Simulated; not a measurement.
# Timings for Mo18S36F: LDA, HSE06 and more

The system is a supercell of composition Mo18S36F. A run at the HSE06 level (55 atoms, 1×1×1 shifted k mesh) finished in 4.9 min, on 8 threads of an Intel Xeon 6975P-C (Granite Rapids). Every run below took under ten minutes.

Cell: 55 atoms, edges of 9.367, 9.367 and 12.083 Å, angles of 90°, 90° and 120°, 16.69 Å³ per atom. Single points with forces, computed with an electronic-structure code. Settings: a 1×1×1 shifted k mesh; spin-polarised; total moment held. Each run used 8 threads of an Intel Xeon 6975P-C (Granite Rapids).

| Method | Basis | Gap (eV) | Largest force (eV/Å) | Net moment (μB) | Wall time |
| --- | --- | --- | --- | --- | --- |
| LDA | PAW (an earlier set), 420 eV | 0.23 | 0.416 | 1.00 | 18 s |
| PBEsol | PAW (an earlier set), 420 eV | 0.29 | 0.246 | 1.00 | 17 s |
| r²SCAN | PAW (an earlier set), 500 eV | 0.58 | 0.352 | 1.00 | 38 s |
| HSE06 | PAW (an earlier set), 420 eV | 1.16 | 0.649 | 1.00 | 4.9 min |

No ratio to LDA is drawn for r²SCAN or HSE06, because of different settings or searches for a lower state. From LDA to HSE06 the gap goes from 0.23 to 1.16 eV.

The HSE06 run was launched with `dft run input.yaml --threads 8 --pin off --max-ram 18841MiB --backend cpu --events-out ev --progress --plain --runs-dir out`.

Each time is the wall time of a single run on a shared host, where other jobs can slow it. The program was a development build of December 2026, and later builds may differ in speed. With spin, its times can include a search for a lower state. Gaps lie between the cell's highest filled and lowest empty level on the k mesh. The 1×1×1 mesh is coarse, and a denser one would cost more. Some runs may not have reached the lowest state. The results hold for the settings shown, and need not be converged.
